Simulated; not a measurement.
# VBr4: results and run times by method

The system is a crystal of composition VBr4. A run at the r²SCAN level (10 atoms, 4×4×4 k mesh) finished in 5.6 min, on 1 thread of an Arm Neoverse V2. Every run below took under ten minutes.

Cell: 10 atoms, space group Fm-3m, edges of 9.541 Å, angles of 60°, 61.40 Å³ per atom. Single points with forces, stress and populations, run with an electronic-structure code. Settings: a 4×4×4 k mesh; spin-polarised. Hardware for each run: 1 thread of an Arm Neoverse V2.
- PBE (plane waves to 420 eV with PAW): 46 s; no gap, pressure 0.1 GPa, largest force 0.002 eV/Å, net moment 2.00 μB
- r²SCAN (plane waves to 500 eV with PAW): 5.6 min; no gap, pressure −0.3 GPa, largest force 0.116 eV/Å, net moment 2.00 μB

No ratio is drawn from the two times, since the runs differ in settings.

The r²SCAN run was launched with `dft run input.yaml --threads 1 --pin off --max-ram 2560MiB --backend cpu --events-out ev --progress --plain --runs-dir out`.

Times are wall-clock times, each measured once on a host shared with other jobs, which makes it rough. The program was a development build of December 2026, and later builds may differ in speed. With spin, its times can include a search for a lower state. Some runs may not have reached the lowest state. The results hold for the settings shown, and need not be converged.
